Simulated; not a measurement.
# Timings for BH2Cl2F: r²SCAN and BHLYP

BH2Cl2F has 6 atoms, and is taken here as neutral and with spin multiplicity 1. A geometry optimisation at the BHLYP/6-31G* level (72 basis functions) took 94 s, on 1 thread of an Arm Neoverse V2.

Neighbour distances at the start: B–Cl 1.74 Å, B–F 1.31 Å, H–H 0.70 Å. No bond of normal length joins BCl2F and H2, which come within 2.13 Å. Geometry optimisation, computed with an electronic-structure code. Settings: 6-31G* (72 functions). BHLYP took 94 s on 1 thread of an Arm Neoverse V2. Result: energy −1046.31867 hartree, dipole 0.06 D.

Neighbour distances at the start: B–Cl 1.75 to 1.82 Å, B–F 1.32 Å, H–H 0.72 Å. No bond of normal length joins BCl2F and H2, which come within 2.33 Å. Geometry optimisation, run with an electronic-structure code. Settings: cc-pVDZ (74 functions). r²SCAN took 25 s on 2 threads of an Arm Neoverse V2. Result: energy −1046.30074 hartree, dipole 0.17 D.

The BHLYP/6-31G* run was launched with `dft run input.yaml --threads 1 --pin off --max-ram 2048MiB --backend cpu --events-out ev --progress --plain --runs-dir out`.

Each time is the wall time of a single run on a host shared with other jobs, which makes it rough. The program was a development build of December 2026, and later builds may differ in speed. Unless noted, its times include a search for a lower state from other starts. The results hold for the settings shown, and need not be converged.
